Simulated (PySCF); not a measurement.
How long does PBE0 take for C5H9F3NP?

C5H9F3NP (SMILES CC=CP(C)(=N)C(F)(F)F) has 19 atoms, and is taken here as neutral and with spin multiplicity 1. An NMR calculation at the PBE0/pcSseg-1 level (222 basis functions) finished in 43 s in PySCF, on 1 thread of an Arm Neoverse V2. Every run below took under a minute.

Neighbour distances include: P–N 1.56 Å, C–P 1.79 to 1.90 Å, C–F 1.33 to 1.34 Å, C–C 1.34 to 1.49 Å. NMR calculations, run with PySCF 2.14.0 (with in-house routines). Settings: pcSseg-1 (222 functions); density fitting. Each run used 1 thread of an Arm Neoverse V2.

Method  Mean C shielding (ppm)  Mean H shielding (ppm)  HOMO–LUMO gap (eV)  Wall time  Notes
KT2     96.3                    28.56                   3.82                54 s
PBE0    93.4                    28.43                   6.38                43 s       continuum solvent, dichloromethane; also field gradients

No cost ratio is given, since the runs differ in settings.

Each time is the wall time of a single run on a host shared with other jobs, which makes it rough. Results belong to these settings; their convergence is not shown here.
